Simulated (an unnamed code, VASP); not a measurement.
# Timings for Sr8Ti8CO24: PBE, HSE06 and more

The system is a supercell of composition Sr8Ti8CO24. A run at the HSE06 level (41 atoms, 1×1×1 shifted k mesh) finished in 19 s in the unnamed code, on one NVIDIA H100 GPU and 4 threads of an AMD EPYC 7R13 (Zen 3).

Cell: 41 atoms, edges of 7.783 Å, angles of 90°, 11.50 Å³ per atom. Single points with forces, populations, fields on a grid and analysis of states, run with the unnamed code. Settings: a 1×1×1 shifted k mesh; no spin polarisation; symmetry off. Each run used one NVIDIA H100 GPU and 4 threads of an AMD EPYC 7R13 (Zen 3).

| Method | Basis | Gap (eV) | Largest force (eV/Å) | Wall time |
| --- | --- | --- | --- | --- |
| r²SCAN | PAW, 500 eV | 0.03 | 0.321 | 3.6 s |
| HSE06 | PAW, 420 eV | 0.46 | 0.483 | 19 s |

No cost ratio is given, since the runs differ in settings. At one k point in this cell, the results of HSE06 may be off.

Another structure of this composition: 41 atoms, edges of 7.873 Å, angles of 90°, 11.90 Å³ per atom. Single point with forces, stress and fields on a grid, computed with VASP 6.6.1. Settings: plane waves to 520 eV with PAW (C, O, Sr_sv, Ti_sv); a 1×1×1 k mesh; no spin polarisation; PBE. Result: gap 1.18 eV, pressure 8.9 GPa, largest force 0.149 eV/Å.

The HSE06 run was launched with `dft run in.yaml --threads 4 --pin off --max-ram 42750MiB --runs-dir r --events-out ev --progress --plain --backend cuda --devices 0, --max-vram 37GiB`.

Times are wall-clock times, each measured once on a host shared with other jobs, which makes it rough. Other jobs may have used the GPU too. The unnamed code was a development build of December 2026, and later builds may differ in speed. Gaps lie between the cell's highest filled and lowest empty level on the k mesh. The 1×1×1 mesh is coarse, and a denser one would cost more. Results belong to these settings; their convergence is not shown here.
